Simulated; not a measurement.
What HF and r²SCAN cost for AlBH5O2F

AlBH5O2F has 10 atoms, and is taken here as neutral and with spin multiplicity 1. A geometry optimisation at the r²SCAN-D4/def2-SVP level (99 basis functions) finished in 29 s, on 4 threads of an Arm Neoverse V2. Every run below took under a minute.

Neighbour distances at the start include: Al–O 1.72 Å, B–F 1.34 Å, B–O 1.35 Å, Al–H 1.58 to 1.59 Å. No bond of normal length joins BH2OF and AlH3O, which come within 2.12 Å. Geometry optimisation, run with an electronic-structure code. Settings: def2-SVP (99 functions). r²SCAN-D4 took 29 s on 4 threads of an Arm Neoverse V2. Result: energy −520.31569 hartree, dipole 0.65 D.

Neighbour distances at the start include: Al–O 1.70 Å, B–F 1.33 Å, B–O 1.34 Å, Al–H 1.57 to 1.58 Å. No bond of normal length joins BH2OF and AlH3O, which come within 2.13 Å. Geometry optimisation, run with an electronic-structure code. Settings: 6-31G* (89 functions). HF took 41 s on 1 thread of an Arm Neoverse V1. Result: energy −518.80709 hartree, dipole 2.21 D.

The r²SCAN-D4/def2-SVP run was launched with:
    dft run input.yaml --threads 4 --pin off --max-ram 5120MiB --backend cpu --events-out ev --progress --plain --runs-dir out

Times are wall-clock times, each measured once on a shared host, where other jobs can slow it. The program was a development build of December 2026, and later builds may differ in speed. Unless noted, its times include a search for a lower state from other starts. The results hold for the settings shown, and need not be converged.
